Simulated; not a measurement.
# What r²SCAN and CCSD(T) cost for C5H6ClF3

C5H6ClF3 (SMILES CC=C(CCl)C(F)(F)F) has 15 atoms, and is taken here as neutral and with spin multiplicity 1. A run at the CCSD(T)/def2-SVP level (160 basis functions) finished in 92 s, on 4 threads of an Arm Neoverse V1. Every run below took under five minutes.

Neighbour distances: C–Cl 1.82 Å, C–F 1.34 to 1.35 Å, C–C 1.34 to 1.52 Å, C–H 1.10 Å. Single points, run with an electronic-structure code. Hardware for each run: 4 threads of an Arm Neoverse V1.
- MP2 (def2-TZVPP, 374 functions; 13 frozen orbitals): 19 s; energy −952.61086 hartree, correlation energy −1.75233 hartree
- CCSD(T) (def2-SVP, 160 functions; 13 frozen orbitals): 92 s; energy −951.57318 hartree, correlation energy −1.45975 hartree

No ratio is drawn from the two times, since the runs differ in settings.

Another geometry was used too. Neighbour distances: C–Cl 1.80 Å, C–F 1.34 to 1.35 Å, C–C 1.33 to 1.51 Å, C–H 1.08 to 1.09 Å. Single point, computed with an electronic-structure code. Settings: def2-SVP (160 functions); no search from other starts. r²SCAN-D4 took 2.9 s on 4 threads of an Arm Neoverse V1. Result: energy −953.08234 hartree.

The CCSD(T)/def2-SVP run was launched with `dft run input.yaml --threads 4 --pin off --max-ram 7830MiB --events-out events.jsonl --progress --plain --runs-dir runs`.

Each time is the wall time of a single run on a host shared with other jobs, which makes it rough. The program was a development build of December 2026, and later builds may differ in speed. Unless noted, its times include a search for a lower state from other starts. The results hold for the settings shown, and need not be converged.
